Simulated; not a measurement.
Timings for CH6BSi: HF and r²SCAN

CH6BSi (SMILES [BH3-]C=[SiH2]) has 9 atoms, and is taken here with a charge of −1 and with spin multiplicity 1. A run at the r²SCAN-D4/def2-SVPD level (112 basis functions) needed 1.2 s, on 2 threads of an Arm Neoverse V2.

Neighbour distances include: Si–C 1.74 Å, B–C 1.64 Å, Si–H 1.47 to 1.49 Å, C–H 1.09 Å. Single points, run with an electronic-structure code. Each one ran with 2 threads of an Arm Neoverse V2.

Method     Basis                      Energy (hartree)  Wall time  Notes
r²SCAN-D4  def2-SVPD (112 functions)  −355.81001        1.2 s      no search from other starts
HF         STO-3G (25 functions)      −350.63384        0.08 s

No ratio is drawn from the two times, since the runs differ in settings.

The r²SCAN-D4/def2-SVPD run was launched with:
    dft run input.yaml --threads 2 --pin off --max-ram 4350MiB --events-out events.jsonl --progress --plain --runs-dir runs

Each time is the wall time of a single run on a shared host, where other jobs can slow it. The program was a development build of December 2026, and later builds may differ in speed. Unless noted, its times include a search for a lower state from other starts. The results hold for the settings shown, and need not be converged.
